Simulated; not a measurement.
# Timings for CH8Si3: HF and r²SCAN

CH8Si3 (SMILES [SiH][SiH2]C[SiH3]) has 12 atoms, and is taken here as neutral and with spin multiplicity 1. A run at the r²SCAN-D4/def2-SVP level (108 basis functions) needed 2.3 s, on 2 threads of an Arm Neoverse V2.

Neighbour distances: Si–Si 2.28 Å, Si–C 1.89 to 1.92 Å, Si–H 1.46 to 1.50 Å, C–H 1.09 Å. Single points, run with an electronic-structure code. Each one ran with 2 threads of an Arm Neoverse V2.
- r²SCAN-D4 (def2-SVP, 108 functions; no search from other starts): 2.3 s; energy −910.90108 hartree
- HF (STO-3G, 40 functions): 0.16 s; energy −898.81270 hartree

No ratio is drawn from the two times, since the runs differ in settings.

The r²SCAN-D4/def2-SVP run was launched with `dft run input.yaml --threads 2 --pin off --max-ram 4350MiB --events-out events.jsonl --progress --plain --runs-dir runs`.

Each time is the wall time of a single run on a host shared with other jobs, which makes it rough. The program was a development build of December 2026, and later builds may differ in speed. Unless noted, its times include a search for a lower state from other starts. The results hold for the settings shown, and need not be converged.
